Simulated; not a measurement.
# Timings for GaSiH3OCl2: HF and r²SCAN

GaSiH3OCl2 (SMILES O[SiH2][Ga]([Cl])[Cl]) has 8 atoms, and is taken here as neutral and with spin multiplicity 1. A run at the r²SCAN-D4/def2-SVP level (115 basis functions) took 3.3 s, on 2 threads of an Arm Neoverse V1.

Neighbour distances include: Ga–Cl 2.12 to 2.14 Å, Ga–Si 2.43 Å, Si–O 1.62 Å, Si–H 1.46 to 1.47 Å. Single points, computed with an electronic-structure code. Each one ran with 2 threads of an Arm Neoverse V1.
- r²SCAN-D4 (def2-SVP, 115 functions; no search from other starts): 3.3 s; energy −3211.12084 hartree, HOMO–LUMO gap 4.70 eV
- HF (STO-3G, 53 functions): 0.44 s; energy −3171.39038 hartree

No ratio is drawn from the two times, since the runs differ in settings.

The r²SCAN-D4/def2-SVP run was launched with `dft run input.yaml --threads 2 --pin off --max-ram 5220MiB --events-out events.jsonl --progress --plain --runs-dir runs`.

Each time is the wall time of a single run on a shared host, where other jobs can slow it. The times of the program are those of a development build of December 2026. Unless noted, its times include a search for a lower state from other starts. The results hold for the settings shown, and need not be converged.
